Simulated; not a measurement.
# C3H8ClGa at 9 levels of theory: results, times and hardware

C3H8ClGa has 13 atoms, and is taken here as neutral and with spin multiplicity 1. A run at the CCSD(T)/def2-TZVPP level (295 basis functions) needed 8.0 s, on one NVIDIA H100 GPU and 1 thread of an AMD EPYC 7R13 (Zen 3).

Neighbour distances include: Ga–Cl 2.17 Å, Ga–C 1.98 Å, C–C 1.53 Å, Ga–H 1.57 Å. Single points, run with an electronic-structure code. Each run used one NVIDIA H100 GPU and 1 thread of an AMD EPYC 7R13 (Zen 3).

| Method | Basis | Energy (hartree) | Correlation energy (hartree) | Wall time | Notes |
| --- | --- | --- | --- | --- | --- |
| PBE | def2-TZVP (226 functions) | −2503.63913 | – | 2.2 s | unrestricted |
| r²SCAN | def2-TZVP (226 functions) | −2504.17803 | – | 3.7 s | unrestricted |
| HF | def2-SVP (132 functions) | −2500.58707 | – | 2.4 s | unrestricted |
| B3LYP | def2-TZVP (226 functions) | −2504.36817 | – | 4.5 s | unrestricted |
| PBE0 | def2-TZVP (226 functions) | −2503.74154 | – | 5.5 s | unrestricted |
| ωB97M-V | def2-TZVP (226 functions) | −2504.09185 | – | 9.0 s | unrestricted |
| B2PLYP | def2-TZVP (226 functions) | −2503.62442 | – | 4.6 s | 22 frozen orbitals; unrestricted |
| MP2 | def2-QZVPP (570 functions) | −2502.03228 | −0.85445 | 11 s | 22 frozen orbitals |
| CCSD(T) | def2-TZVPP (295 functions) | −2502.01017 | −0.89071 | 8.0 s | 22 frozen orbitals |

No ratio to PBE/def2-TZVP is drawn for the higher levels, because of different settings or searches for a lower state.

The CCSD(T)/def2-TZVPP run was launched with `dft run in.yaml --threads 1 --pin off --events-out ev --progress --plain --max-ram 16896MiB --backend cuda --devices 0, --max-vram 18GiB`.

Each time is the wall time of a single run on a host shared with other jobs, which makes it rough. Other jobs may have used the GPU too. The program was a development build of December 2026, and later builds may differ in speed. Unless noted, its times include a search for a lower state from other starts. The results hold for the settings shown, and need not be converged.
